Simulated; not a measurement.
What HF and r²SCAN cost for C3H8OZn

C3H8OZn (SMILES [ZnH2-][OH+]C1CC1) has 13 atoms, and is taken here as neutral and with spin multiplicity 1. A run at the r²SCAN-D4/def2-SVP level (127 basis functions) needed 2.9 s, on 2 threads of an Arm Neoverse V1. Every run below took under ten seconds.

Neighbour distances include: Zn–O 2.24 Å, C–O 1.40 Å, C–C 1.49 to 1.50 Å, Zn–H 1.50 to 1.51 Å. Single points, run with an electronic-structure code. Each run used 2 threads of an Arm Neoverse V1.

Method     Basis                     Energy (hartree)  Wall time  Notes
r²SCAN-D4  def2-SVP (127 functions)  −1973.15224       2.9 s      no search from other starts
HF         STO-3G (46 functions)     −1947.82169       1.9 s

No cost ratio is given, since the runs differ in settings.

The r²SCAN-D4/def2-SVP run was launched with:
    dft run input.yaml --threads 2 --pin off --max-ram 4350MiB --events-out events.jsonl --progress --plain --runs-dir runs

Times are wall-clock times, each measured once on a shared host, where other jobs can slow it. The times of the program are those of a development build of December 2026. Unless noted, its times include a search for a lower state from other starts. Results belong to these settings; their convergence is not shown here.
